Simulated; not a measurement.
# How long does r²SCAN take for H2O?

The system is a crystal of composition H2O. A relaxation of cell and atoms at the r²SCAN level (12 atoms, 6×6×4 k mesh) took 2.0 min, on 1 thread of an Arm Neoverse V2.

Starting cell: 12 atoms, space group Cmc2_1, edges of 4.400, 4.400 and 7.163 Å, angles of 90°, 90° and 120.1°, 9.99 Å³ per atom. Relaxations of cell and atoms, computed with an electronic-structure code. Settings: a 6×6×4 k mesh; no spin polarisation.

| Method | Basis | Relaxed volume (Å³/atom) | Gap (eV) | Wall time | Hardware |
| --- | --- | --- | --- | --- | --- |
| PBE | PAW, 420 eV | 10.18 | 5.57 | 60 s | 1 thread, Arm Neoverse V1 |
| r²SCAN | PAW, 500 eV | 10.12 | 6.19 | 2.0 min | 1 thread, Arm Neoverse V2 |

No ratio is drawn from the two times, since the runs differ in hardware and settings.

The r²SCAN run was launched with `dft run input.yaml --threads 1 --pin off --max-ram 2560MiB --backend cpu --events-out ev --progress --plain --runs-dir out`.

Times are wall-clock times, each measured once on a host shared with other jobs, which makes it rough. The program was a development build of December 2026, and later builds may differ in speed. Gaps are read on the k mesh, which can miss the band edges. The results hold for the settings shown, and need not be converged.
